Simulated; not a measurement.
# How long does r²SCAN take for C2H7LiN2?

C2H7LiN2 (SMILES [Li][N](C)CN) has 12 atoms, and is taken here as neutral and with spin multiplicity 1. A run at the r²SCAN-D4/def2-SVP level (100 basis functions) finished in 5.4 s, on 2 threads of an AMD EPYC (Zen 3).

Neighbour distances: C–N 1.42 to 1.47 Å, Li–N 1.73 Å, N–H 1.01 to 1.02 Å, C–H 1.09 to 1.11 Å. Single points, computed with an electronic-structure code. Each run used 2 threads of an AMD EPYC (Zen 3).

| Method | Basis | Energy (hartree) | Wall time | Notes |
| --- | --- | --- | --- | --- |
| r²SCAN-D4 | def2-SVP (100 functions) | −197.15771 | 5.4 s | no search from other starts |
| HF | STO-3G (32 functions) | −193.66887 | 1.6 s |  |

No cost ratio is given, since the runs differ in settings.

The r²SCAN-D4/def2-SVP run was launched with `dft run input.yaml --threads 2 --pin off --max-ram 4350MiB --events-out events.jsonl --progress --plain --runs-dir runs`.

Each time is the wall time of a single run on a shared host, where other jobs can slow it. The times of the program are those of a development build of December 2026. Unless noted, its times include a search for a lower state from other starts. The results hold for the settings shown, and need not be converged.
